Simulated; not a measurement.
# Timings for CH7AlSiTe: HF and r²SCAN

CH7AlSiTe (SMILES C[SiH]=[Te+][AlH3-]) has 11 atoms, and is taken here as neutral and with spin multiplicity 1. A run at the r²SCAN-D4/def2-SVP level (111 basis functions) took 2.2 s, on 2 threads of an Arm Neoverse V2.

Neighbour distances include: Si–Te 2.39 Å, Al–Te 2.72 Å, Si–C 1.89 Å, Si–H 1.47 Å. Single points, run with an electronic-structure code. Each one ran with 2 threads of an Arm Neoverse V2.
- r²SCAN-D4 (def2-SVP, 111 functions; no search from other starts; core potential): 2.2 s; energy −842.07843 hartree
- HF (STO-3G, 57 functions): 0.40 s; energy −7113.21074 hartree

No ratio is drawn from the two times, since the runs differ in settings.

The r²SCAN-D4/def2-SVP run was launched with `dft run input.yaml --threads 2 --pin off --max-ram 4350MiB --events-out events.jsonl --progress --plain --runs-dir runs`.

Each time is the wall time of a single run on a host shared with other jobs, which makes it rough. The program was a development build of December 2026, and later builds may differ in speed. Unless noted, its times include a search for a lower state from other starts. Results belong to these settings; their convergence is not shown here.
